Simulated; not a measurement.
# What HF and r²SCAN cost for BSiPH3

BSiPH3 has 6 atoms, and is taken here as neutral and with spin multiplicity 2. A run at the r²SCAN-D4/def2-SVP level (65 basis functions) finished in 5.7 s, on 1 thread of an Intel Xeon at 2.5 GHz (Skylake/Cascade Lake). Every run below took under ten seconds.

Neighbour distances include: Si–P 2.24 Å, B–P 1.92 Å, B–Si 2.22 Å, P–H 1.40 Å. Single points, computed with an electronic-structure code. Settings: unrestricted. Hardware for each run: 1 thread of an Intel Xeon at 2.5 GHz (Skylake/Cascade Lake).
- r²SCAN-D4 (def2-SVP, 65 functions; no search from other starts): 5.7 s; energy −657.12322 hartree
- HF (STO-3G, 26 functions): 1.1 s; energy −648.54459 hartree

No ratio is drawn from the two times, since the runs differ in settings.

The r²SCAN-D4/def2-SVP run was launched with `dft run input.yaml --threads 1 --pin off --max-ram 2610MiB --events-out events.jsonl --progress --plain --runs-dir runs`.

Each time is the wall time of a single run on a shared host, where other jobs can slow it. The times of the program are those of a development build of December 2026. Unless noted, its times include a search for a lower state from other starts. Results belong to these settings; their convergence is not shown here.
